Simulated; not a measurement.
Timings for C6H5NO2: PBE, B2PLYP and more

C6H5NO2 (SMILES O=C(O)c1ccncc1) has 14 atoms, and is taken here as neutral and with spin multiplicity 1. A run at the B2PLYP/def2-TZVPP level finished in 40 s, on 4 threads of an AMD EPYC (Zen 3). Every run below took under a minute.

Neighbour distances include: C–O 1.20 to 1.34 Å, C–N 1.33 Å, C–C 1.38 to 1.49 Å, O–H 0.97 Å. Single points, computed with an electronic-structure code. Settings: def2-TZVPP. Each run used 4 threads of an AMD EPYC (Zen 3).

Method     Energy (hartree)  Wall time  Notes
LDA        −433.42622        7.8 s
PBE-D4     −436.54272        18 s
r²SCAN-D4  −436.80692        23 s
B3LYP-D4   −437.06030        22 s
PBE0-D4    −436.55147        14 s
ωB97M-V    −436.89626        47 s
B2PLYP     −436.70080        40 s       9 frozen orbitals

At the same numerical settings on the same kind of machine, r²SCAN-D4 took about 2.9 times as long as LDA, ωB97M-V about 6.0 times and B2PLYP about 5.2 times.

The B2PLYP run was launched with:
    dft run input.yaml --threads 4 --pin off --max-ram 10240MiB --backend cpu --events-out ev --progress --plain --runs-dir out

Each time is the wall time of a single run on a host shared with other jobs, which makes it rough. The program was a development build of December 2026, and later builds may differ in speed. Unless noted, its times include a search for a lower state from other starts. Results belong to these settings; their convergence is not shown here.
